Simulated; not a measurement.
# The cost of calculations on CH4AlOSi

CH4AlOSi has 8 atoms, and is taken here with a charge of +1 and with spin multiplicity 1. A run at the CCSD(T)/def2-TZVPP level (202 basis functions) took 28 s, on 2 threads of an Intel Xeon 6975P-C (Granite Rapids). Every run below took under a minute.

Neighbour distances include: Si–O 1.54 Å, Al–O 1.79 Å, Si–C 1.71 Å, Al–H 1.56 Å. Single points, computed with an electronic-structure code. Settings: def2-TZVPP (202 functions). Each run used 2 threads of an Intel Xeon 6975P-C (Granite Rapids).
- PBE-D4: 1.7 s; energy −647.01598 hartree
- r²SCAN-D4: 2.9 s; energy −647.31724 hartree
- B3LYP-D4: 2.1 s; energy −647.49056 hartree
- PBE0-D4: 2.1 s; energy −647.06334 hartree, HOMO–LUMO gap 4.22 eV
- ωB97M-V: 7.0 s; energy −647.35423 hartree
- CCSD(T) (12 frozen orbitals): 28 s; energy −646.33779 hartree, correlation energy −0.62449 hartree

On like hardware and at like settings, r²SCAN-D4 took about 1.7 times as long as PBE-D4, ωB97M-V about 4.1 times and CCSD(T) about 16 times.

The CCSD(T) run was launched with `dft run in.yaml --threads 2 --pin off --events-out ev --progress --plain --max-ram 4352MiB`.

Each time is the wall time of a single run on a shared host, where other jobs can slow it. The times of the program are those of a development build of December 2026. Unless noted, its times include a search for a lower state from other starts. The results hold for the settings shown, and need not be converged.
